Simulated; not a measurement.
# C4H4BN3: results and run times by method

C4H4BN3 (SMILES Bn1cnc(C#N)c1) has 12 atoms, and is taken here as neutral and with spin multiplicity 3, which need not be its ground state. A run at the PBE0/def2-SVPD level (192 basis functions) finished in 9.3 s, on 2 threads of an Intel Xeon at 2.7 GHz.

Neighbour distances include: C–N 1.17 to 1.41 Å, C–C 1.38 to 1.43 Å, B–N 1.44 Å, C–H 1.09 to 1.10 Å. Single point, computed with an electronic-structure code. Settings: def2-SVPD (192 functions); unrestricted. PBE0 took 9.3 s on 2 threads of an Intel Xeon at 2.7 GHz. Result: energy −343.16768 hartree.

Another geometry was used too. Neighbour distances include: C–N 1.15 to 1.38 Å, C–C 1.37 to 1.41 Å, B–N 1.42 Å, C–H 1.07 Å. Single point, computed with an electronic-structure code. Settings: def2-SVP (132 functions); unrestricted; no search from other starts. r²SCAN-D4 took 6.3 s on 2 threads of an Intel Xeon at 2.7 GHz. Result: energy −343.35744 hartree.

The PBE0/def2-SVPD run was launched with `dft run input.yaml --threads 2 --pin off --max-ram 5220MiB --events-out events.jsonl --progress --plain --runs-dir runs`.

Times are wall-clock times, each measured once on a host shared with other jobs, which makes it rough. The times of the program are those of a development build of December 2026. Unless noted, its times include a search for a lower state from other starts. The results hold for the settings shown, and need not be converged.
